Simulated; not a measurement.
What PBEsol and HSE06 cost for Li8BrCl7

The system is a periodic cell of composition Li8BrCl7. A run at the HSE06 level (64 atoms, 1×1×1 shifted k mesh) needed 20 s, on one NVIDIA GB300 GPU and 8 threads of an Arm Neoverse V2. Every run below took under a minute.

Cell: 64 atoms, edges of 10.222 Å, angles of 90°, 16.69 Å³ per atom. Single point with forces, populations and analysis of states, run with an electronic-structure code. Settings: plane waves to 420 eV with PAW; a 1×1×1 shifted k mesh; no spin polarisation; symmetry off. HSE06 took 20 s on one NVIDIA GB300 GPU and 8 threads of an Arm Neoverse V2. Result: gap 8.00 eV, largest force 0.010 eV/Å.

Starting cell: 64 atoms, edges of 10.215 Å, angles of 90°, 16.66 Å³ per atom. Relaxation of the atoms and part of the cell, computed with an electronic-structure code. Further output: populations. Settings: plane waves to 420 eV with PAW; a 1×1×1 shifted k mesh; no spin polarisation; symmetry off. PBEsol took 6.6 s on one NVIDIA GB300 GPU and 8 threads of an Arm Neoverse V2. Result: relaxed volume 16.69 Å³/atom, gap 6.47 eV.

The HSE06 run was launched with:
    dft run in.yaml --threads 8 --pin off --max-ram 118750MiB --runs-dir r --events-out ev --progress --plain --backend cuda --devices 0,

Each time is the wall time of a single run on a shared host, where other jobs can slow it. Other jobs may have used the GPU too. The times of the program are those of a development build of December 2026. Gaps are read on the k mesh, which can miss the band edges. Results belong to these settings; their convergence is not shown here.
